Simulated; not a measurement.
# The cost of calculations on BN2H5

BN2H5 (SMILES BNN) has 8 atoms, and is taken here as neutral and with spin multiplicity 1. A run at the CCSD(T)/def2-TZVPP level (163 basis functions) needed 38 s, on 1 thread of an Arm Neoverse V2.

Neighbour distances: N–N 1.42 Å, B–N 1.39 Å, N–H 1.02 Å, B–H 1.21 Å. Single points, computed with an electronic-structure code. Each one ran with 1 thread of an Arm Neoverse V2.

| Method | Basis | Energy (hartree) | Correlation energy (hartree) | HOMO–LUMO gap (eV) | Dipole (D) | Wall time | Notes |
| --- | --- | --- | --- | --- | --- | --- | --- |
| PBE0 | def2-TZVPD (156 functions) | −137.23832 | – | 7.63 | 0.75 | 4.2 s | also forces |
| CCSD(T) | def2-TZVPP (163 functions) | −137.12192 | −0.58442 | – | – | 38 s | 3 frozen orbitals |

No ratio is drawn from the two times, since the runs differ in settings.

Another geometry was used too. Neighbour distances: N–N 1.42 Å, B–N 1.37 Å, N–H 1.01 to 1.02 Å, B–H 1.17 Å. Single point, run with an electronic-structure code. Settings: def2-SVP (67 functions); no search from other starts. r²SCAN-D4 took 1.5 s on 1 thread of an Arm Neoverse V2. Result: energy −137.15867 hartree.

The CCSD(T)/def2-TZVPP run was launched with `dft run input.yaml --threads 1 --pin off --max-ram 2610MiB --events-out events.jsonl --progress --plain --runs-dir runs`.

Times are wall-clock times, each measured once on a shared host, where other jobs can slow it. The program was a development build of December 2026, and later builds may differ in speed. Unless noted, its times include a search for a lower state from other starts. Results belong to these settings; their convergence is not shown here.
